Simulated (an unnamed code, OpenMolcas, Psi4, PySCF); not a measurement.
# Timings for CaCl: PBE, CCSD(T) and more

CaCl (SMILES [Cl][Ca]) has 2 atoms, and is taken here as neutral and with spin multiplicity 2. A run at the CCSD(T)/cc-pVTZ level (77 basis functions) finished in 9.3 s in the unnamed code, on 1 thread of an Arm Neoverse V1.

Neighbour distances: Ca–Cl 2.43 Å. Single points, computed with the unnamed code. Settings: unrestricted.

| Method | Basis | Energy (hartree) | Correlation energy (hartree) | Wall time | Hardware | Notes |
| --- | --- | --- | --- | --- | --- | --- |
| BLYP | cc-pVTZ (77 functions) | −1137.88717 | – | 32 s | 1 thread, Arm Neoverse V1 |  |
| PBE | cc-pVTZ (77 functions) | −1137.47117 | – | 20 s | 1 thread, Arm Neoverse V1 |  |
| r²SCAN | cc-pVTZ (77 functions) | −1137.81649 | – | 19 s | 1 thread, Arm Neoverse V1 |  |
| HF | cc-pVTZ (77 functions) | −1136.37805 | – | 2.0 s | 1 thread, Arm Neoverse V1 |  |
| B3LYP | cc-pVTZ (77 functions) | −1137.91813 | – | 14 s | 1 thread, Arm Neoverse V1 |  |
| PBE0 | cc-pVTZ (77 functions) | −1137.55518 | – | 12 s | 1 thread, Arm Neoverse V1 |  |
| ωB97M-V | cc-pVTZ (77 functions) | −1137.82884 | – | 98 s | 1 thread, Arm Neoverse V1 |  |
| PBE-QIDH | cc-pVTZ (77 functions) | −1137.36637 | – | 15 s | 1 thread, Arm Neoverse V1 | 10 frozen orbitals |
| MP2 | cc-pVTZ (77 functions) | −1136.74112 | −0.36307 | 2.0 s | 1 thread, Arm Neoverse V1 | 10 frozen orbitals |
| RPA@PBE | cc-pVTZ (77 functions) | −1136.94853 | −0.59559 | 27 s | 1 thread, Arm Neoverse V1 | 10 frozen orbitals |
| CCSD(T) | cc-pVTZ (77 functions) | −1136.78166 | −0.40361 | 9.3 s | 1 thread, Arm Neoverse V1 | 10 frozen orbitals |
| CCSDT | STO-3G (22 functions) | −1124.63155 | −0.01576 | 1.1 s | 1 thread, Intel Xeon Platinum 8488C (Sapphire Rapids) | 10 frozen orbitals |
| CCSDT(Q) | STO-3G (22 functions) | −1124.63164 | −0.01585 | 3.0 s | 1 thread, Intel Xeon Platinum 8488C (Sapphire Rapids) | 10 frozen orbitals |
| CCSDTQ | STO-3G (22 functions) | −1124.63160 | −0.01581 | 63 s | 1 thread, Intel Xeon Platinum 8488C (Sapphire Rapids) | 10 frozen orbitals |
| full CI | STO-3G (22 functions) | −1124.63159 | – | 2.0 s | 1 thread, Intel Xeon Platinum 8488C (Sapphire Rapids) | 10 frozen orbitals |

No ratio to PBE/cc-pVTZ is drawn for the higher levels, because of different hardware or settings or searches for a lower state. MP2/cc-pVTZ gives 90 % of the correlation energy of CCSD(T)/cc-pVTZ.

The geometry is the same as above. Single points, run with PySCF 2.14.0. Settings: STO-3G (22 functions); unrestricted.

| Method | Energy (hartree) | Correlation energy (hartree) | Dipole (D) | Hardware | Notes |
| --- | --- | --- | --- | --- | --- |
| PBE | −1125.50294 | – | 3.82 | 1 thread, Arm Neoverse V1 |  |
| r²SCAN | −1125.92145 | – | 4.21 | 1 thread, Arm Neoverse V1 |  |
| HF | −1124.61579 | – | 5.03 | 1 thread, Intel Xeon Platinum 8175M (Skylake) |  |
| PBE0 | −1125.65215 | – | 4.28 | 1 thread, Arm Neoverse V1 |  |
| B2PLYP | −1125.60117 | – | – | 1 thread, Arm Neoverse V1 | 10 frozen orbitals |
| MP2 | −1124.62735 | −0.01156 | – | 1 thread, Arm Neoverse V1 | 10 frozen orbitals |
| CISD | −1124.63041 | −0.01462 | – | 1 thread, Arm Neoverse V1 | 10 frozen orbitals |
| CCSD(T) | −1124.63143 | −0.01564 | – | 1 thread, Arm Neoverse V1 | 10 frozen orbitals |
| CCSDT | −1124.63155 | −0.01576 | – | 1 thread, Arm Neoverse V1 | 10 frozen orbitals |

CCSDT lies 0.12 millihartree below CCSD(T).

The geometry is the same as above. Single points, run with Psi4 1.11. Settings: cc-pVTZ (77 functions); unrestricted.

| Method | Energy (hartree) | Correlation energy (hartree) | Dipole (D) | Hardware | Notes |
| --- | --- | --- | --- | --- | --- |
| PBE | −1137.47117 | – | 3.80 | 1 thread, Intel Xeon 6975P-C (Granite Rapids) |  |
| r²SCAN | −1137.81665 | – | 3.93 | 1 thread, Intel Xeon 6975P-C (Granite Rapids) |  |
| PBE0 | −1137.55518 | – | 3.86 | 1 thread, Intel Xeon 6975P-C (Granite Rapids) |  |
| DSD-PBEP86 | −1137.19004 | – | – | 1 thread, Intel Xeon at 2.5 GHz (Skylake/Cascade Lake) | 10 frozen orbitals; density fitting for correlation |
| MP2 | −1136.74112 | −0.36307 | – | 1 thread, Intel Xeon at 2.5 GHz (Skylake/Cascade Lake) | 10 frozen orbitals |
| CCSD(T) | −1136.78166 | −0.40361 | – | 1 thread, Intel Xeon at 2.5 GHz (Skylake/Cascade Lake) | 10 frozen orbitals |

No ratio to PBE is drawn for the higher levels, since the runs differ in hardware or settings. MP2 gives 90 % of the correlation energy of CCSD(T).

The geometry is the same as above. Single points, computed with OpenMolcas 26.06. Settings: cc-pVTZ (77 functions). Each one ran with 1 thread of an Arm Neoverse V1.

| Method | Energy (hartree) | Dipole (D) | Notes |
| --- | --- | --- | --- |
| PBE | −1137.47116 | 3.80 | unrestricted; also forces |
| r²SCAN | −1137.81641 | 3.93 | unrestricted; also forces |
| HF | −1136.37805 | 3.61 | unrestricted; also forces |
| B3LYP | −1137.91812 | 4.15 | unrestricted; also forces |
| CCSD(T) | −1136.78165 | – | 10 frozen orbitals; restricted open-shell |

The CCSD(T)/cc-pVTZ (unnamed code) run was launched with `dft run job.yaml --threads 1 --pin off --max-ram 3480MiB --events-out events.jsonl --progress --plain --runs-dir runs`.

Each time is the wall time of a single run on a host shared with other jobs, which makes it rough. The unnamed code was a development build of December 2026, and later builds may differ in speed. Unless noted, its times include a search for a lower state from other starts. Results belong to these settings; their convergence is not shown here.
